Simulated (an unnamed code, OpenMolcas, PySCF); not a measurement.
C4H12N at 19 levels of theory: results, times and hardware

C4H12N (SMILES C[N+](C)(C)C) has 17 atoms, and is taken here with a charge of +1 and with spin multiplicity 1. A run at the CCSD(T)/def2-TZVPP level (323 basis functions) finished in 4.8 min in the unnamed code, on 4 threads of an AMD EPYC 9R45 (Zen 5).

Neighbour distances: C–N 1.49 Å, C–H 1.09 Å. Single points, run with the unnamed code. Each run used 4 threads of an AMD EPYC 9R45 (Zen 5).

Method     Basis                       Energy (hartree)  Correlation energy (hartree)  HOMO–LUMO gap (eV)  Wall time  Notes
LDA        def2-TZVPP (323 functions)  −212.25266        –                             9.36                1.6 s
revPBE-D4  def2-TZVPP (323 functions)  −214.20159        –                             9.80                1.2 s
B97M-V     def2-TZVPP (323 functions)  −214.22881        –                             10.32               4.2 s
r²SCAN-D4  def2-TZVPP (323 functions)  −214.10504        –                             10.60               2.4 s      also forces
HSE06-D4   def2-TZVPP (323 functions)  −213.96774        –                             11.34               2.5 s
PBE0-D4    def2-TZVPP (323 functions)  −213.98190        –                             12.13               1.6 s
ωB97X-V    def2-TZVPP (323 functions)  −214.17996        –                             16.66               3.7 s
PBE-QIDH   def2-TZVPP (323 functions)  −213.95066        –                             –                   3.5 s      5 frozen orbitals
MP2        def2-QZVPP (645 functions)  −213.75728        −0.97823                      –                   19 s       5 frozen orbitals
RPA@PBE    def2-TZVPP (323 functions)  −214.27753        −1.55773                      –                   3.4 s      5 frozen orbitals
CCSD(T)    def2-TZVPP (323 functions)  −213.78459        −1.01596                      –                   4.8 min    5 frozen orbitals

On like hardware and at like settings, PBE-QIDH/def2-TZVPP took about 2.1 times as long as LDA/def2-TZVPP, RPA@PBE/def2-TZVPP about 2.1 times and CCSD(T)/def2-TZVPP about 180 times. No ratio to LDA/def2-TZVPP is drawn for r²SCAN-D4/def2-TZVPP or MP2/def2-QZVPP, since the runs differ in settings.

Neighbour distances: C–N 1.49 Å, C–H 1.09 Å. Single points, computed with the unnamed code. Each run used 1 thread of an Intel Xeon Platinum 8488C (Sapphire Rapids).

Method  Basis                  Energy (hartree)  Correlation energy (hartree)  HOMO–LUMO gap (eV)  Wall time  Notes
PBE     3-21G (69 functions)   −212.70482        –                             10.44               6.3 s      also forces
CCSDT   STO-6G (37 functions)  −212.62004        −0.36258                      –                   18 s       5 frozen orbitals

No ratio is drawn from the two times, since the runs differ in settings.

The geometry is the same as just above. Single points, run with OpenMolcas 26.06. Settings: 6-31G* (94 functions). Each run used 1 thread of an Arm Neoverse V2.

Method  Energy (hartree)  Correlation energy (hartree)  HOMO–LUMO gap (eV)  Notes
PBE     −213.84783        –                             10.20               also forces
r²SCAN  −214.01189        –                             11.05               also forces
HF      −212.68317        –                             20.09               also forces
B3LYP   −214.16061        –                             12.29               also forces
B2PLYP  −213.87796        –                             –                   5 frozen orbitals
MP2     −213.36641        −0.68324                      –                   5 frozen orbitals

Another geometry was used too. Neighbour distances: C–N 1.49 to 1.71 Å, C–H 1.09 Å. The geometry need not be a minimum. Single points, run with PySCF 2.14.0. Settings: 6-31G* (94 functions). Each run used 1 thread of an Intel Xeon at 2.5 GHz (Skylake/Cascade Lake).

Method  Energy (hartree)  HOMO–LUMO gap (eV)  Notes
BLYP    −214.00825        8.69
r²SCAN  −213.99697        9.25
PBE0    −213.87516        11.27
B2PLYP  −213.86316        –                   5 frozen orbitals

With matching settings and hardware, B2PLYP took about as long as PBE0.

The CCSD(T)/def2-TZVPP run was launched with:
    dft run in.yaml --threads 4 --pin off --events-out ev --progress --plain --max-ram 11315MiB

Each time is the wall time of a single run on a shared host, where other jobs can slow it. The unnamed code was a development build of December 2026, and later builds may differ in speed. Unless noted, its times include a search for a lower state from other starts. The results hold for the settings shown, and need not be converged.
